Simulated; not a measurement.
The cost of calculations on C2H2B

C2H2B has 5 atoms, and is taken here as neutral and with spin multiplicity 2. A run at the CCSD(T)/def2-TZVPP level (121 basis functions) finished in 24 s, on 2 threads of an Arm Neoverse V1. Every run below took under a minute.

Neighbour distances: C–C 1.32 Å, B–C 1.36 Å, C–H 1.09 Å. Single points, computed with an electronic-structure code. Settings: def2-TZVPP (121 functions); unrestricted. Hardware for each run: 2 threads of an Arm Neoverse V1.

Method     Energy (hartree)  Correlation energy (hartree)  Wall time  Notes
PBE-D4     −101.96132        –                             5.5 s
r²SCAN-D4  −102.04172        –                             6.5 s
B3LYP-D4   −102.11713        –                             4.4 s
PBE0-D4    −101.96954        –                             2.9 s
ωB97M-V    −102.05264        –                             16 s
CCSD(T)    −101.85710        −0.40747                      24 s       3 frozen orbitals

No ratio to PBE-D4 is drawn for the higher levels, because of different settings or searches for a lower state. ⟨S²⟩ of the unrestricted determinant reaches 1.11, against 0.75 for a pure spin state. The T1 diagnostic reaches 0.055, so coupled cluster is less dependable here than usual.

The CCSD(T) run was launched with:
    dft run in.yaml --threads 2 --pin off --events-out ev --progress --plain --max-ram 4352MiB

Times are wall-clock times, each measured once on a host shared with other jobs, which makes it rough. The program was a development build of December 2026, and later builds may differ in speed. Unless noted, its times include a search for a lower state from other starts. The results hold for the settings shown, and need not be converged.
